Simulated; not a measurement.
# How long does B3LYP take for C2H3BrLiN?

C2H3BrLiN has 8 atoms, and is taken here as neutral and with spin multiplicity 1. A run at the B3LYP/aug-pcseg-1 level (145 basis functions) took 10 s, on 1 thread of an Intel Xeon at 2.7 GHz.

Neighbour distances: Li–Br 2.26 Å, C–N 1.16 to 1.39 Å, Li–C 2.14 Å, C–H 1.09 Å. Single points, run with an electronic-structure code. Settings: aug-pcseg-1 (145 functions). Hardware for each run: 1 thread of an Intel Xeon at 2.7 GHz.

| Method | Energy (hartree) | Wall time |
| --- | --- | --- |
| PBE-D3(BJ)-ATM | −2713.61421 | 4.2 s |
| SVWN5 | −2709.33890 | 3.6 s |
| r²SCAN+rVV10 | −2713.97912 | 12 s |
| B3LYP | −2714.22744 | 10 s |

At the same numerical settings on the same kind of machine, r²SCAN+rVV10 took about 2.9 times as long as PBE-D3(BJ)-ATM, and B3LYP about 2.4 times.

The B3LYP run was launched with `dft run molecule.yaml --threads 1 --pin off --max-ram 2610MiB --events-out events.jsonl --progress --plain --runs-dir runs`.

Times are wall-clock times, each measured once on a shared host, where other jobs can slow it. The times of the program are those of a development build of December 2026. Unless noted, its times include a search for a lower state from other starts. The results hold for the settings shown, and need not be converged.
